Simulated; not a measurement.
Li3Br3: results and run times by method

Li3Br3 has 6 atoms, and is taken here with a charge of −1 and with spin multiplicity 2. A run at the RPA@PBE/def2-TZVPD level (222 basis functions) took 11 s, on 4 threads of an Arm Neoverse V2, building on an earlier run. Every run below took under a minute.

Neighbour distances: Li–Br 2.29 to 2.42 Å. Single points, computed with an electronic-structure code. Settings: unrestricted; no search from other starts. Each one ran with 4 threads of an Arm Neoverse V2.

Method      Basis                       Energy (hartree)  Correlation energy (hartree)  Wall time  Notes
PBE-D4      def2-TZVPD (222 functions)  −7744.16283       –                             6.5 s      started from an earlier run; also forces
r²SCAN-D4   def2-TZVPD (222 functions)  −7745.33844       –                             15 s       started from an earlier run
HF          STO-3G (69 functions)       −7656.40411       –                             0.50 s
LC-ωPBE     def2-TZVPD (222 functions)  −7744.29391       –                             8.0 s      started from an earlier run
PBE0-D4     def2-TZVPD (222 functions)  −7744.44981       –                             11 s       started from an earlier run
r²SCANh-D4  def2-TZVPD (222 functions)  −7745.33811       –                             18 s       started from an earlier run
PBE-QIDH    def2-TZVPD (222 functions)  −7743.53637       –                             14 s       27 frozen orbitals; started from an earlier run
MP2         def2-TZVPD (222 functions)  −7740.93825       −0.95224                      8.0 s      27 frozen orbitals; started from an earlier run
RPA@PBE     def2-TZVPD (222 functions)  −7741.42133       −1.48340                      11 s       27 frozen orbitals; started from an earlier run

No ratio to PBE-D4/def2-TZVPD is drawn for the higher levels, since the runs differ in settings. The highest filled level lies above zero in at least one run, where the extra charge is then held only by the finite basis.

The RPA@PBE/def2-TZVPD run was launched with:
    dft run in.yaml --threads 4 --pin off --events-out ev --progress --plain --max-ram 4787MiB

Each time is the wall time of a single run on a host shared with other jobs, which makes it rough. The program was a development build of December 2026, and later builds may differ in speed. Results belong to these settings; their convergence is not shown here.
